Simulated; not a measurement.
# What r²SCAN and CCSD(T) cost for CH3FSi2

CH3FSi2 (SMILES F[SiH]1C[Si]1) has 7 atoms, and is taken here as neutral and with spin multiplicity 1. A run at the CCSD(T)/def2-TZVP level (154 basis functions) finished in 27 s, on 2 threads of an Arm Neoverse V1. Every run below took under a minute.

Neighbour distances include: Si–Si 2.28 Å, Si–F 1.65 Å, Si–C 1.92 to 1.96 Å, Si–H 1.46 Å. Single points, run with an electronic-structure code. Each one ran with 2 threads of an Arm Neoverse V1.
- r²SCAN-D4 (def2-SVP, 79 functions; no search from other starts): 1.6 s; energy −718.28025 hartree
- HF (STO-3G, 31 functions): 0.12 s; energy −708.28611 hartree

No ratio is drawn from the two times, since the runs differ in settings.

Another geometry was used too. Neighbour distances include: Si–Si 2.33 Å, Si–F 1.63 Å, Si–C 1.86 to 1.92 Å, Si–H 1.49 Å. Single point, computed with an electronic-structure code. Settings: def2-TZVP (154 functions). CCSD(T) (12 frozen orbitals) took 27 s on 2 threads of an Arm Neoverse V1. Result: energy −717.64711 hartree, correlation energy −0.68374 hartree.

The CCSD(T)/def2-TZVP run was launched with `dft run input.yaml --threads 2 --pin off --max-ram 4350MiB --events-out events.jsonl --progress --plain --runs-dir runs`.

Each time is the wall time of a single run on a shared host, where other jobs can slow it. The program was a development build of December 2026, and later builds may differ in speed. Unless noted, its times include a search for a lower state from other starts. Results belong to these settings; their convergence is not shown here.
